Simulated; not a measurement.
# What HF and r²SCAN cost for C5H3BrO2S

C5H3BrO2S (SMILES O=c1cc(O)sc(Br)c1) has 12 atoms, and is taken here as neutral and with spin multiplicity 1. A run at the r²SCAN-D4/def2-SVP level (163 basis functions) needed 3.0 s, on 4 threads of an Arm Neoverse V1. Every run below took under ten seconds.

Neighbour distances include: C–Br 1.90 Å, C–S 1.74 to 1.75 Å, C–O 1.22 to 1.34 Å, C–C 1.33 to 1.47 Å. Single points, computed with an electronic-structure code. Each run used 4 threads of an Arm Neoverse V1.

| Method | Basis | Energy (hartree) | Wall time | Notes |
| --- | --- | --- | --- | --- |
| r²SCAN-D4 | def2-SVP (163 functions) | −3314.20308 | 3.0 s | no search from other starts |
| HF | STO-3G (65 functions) | −3274.23956 | 0.42 s |  |

No cost ratio is given, since the runs differ in settings.

The r²SCAN-D4/def2-SVP run was launched with `dft run input.yaml --threads 4 --pin off --max-ram 7830MiB --events-out events.jsonl --progress --plain --runs-dir runs`.

Each time is the wall time of a single run on a host shared with other jobs, which makes it rough. The program was a development build of December 2026, and later builds may differ in speed. Unless noted, its times include a search for a lower state from other starts. The results hold for the settings shown, and need not be converged.
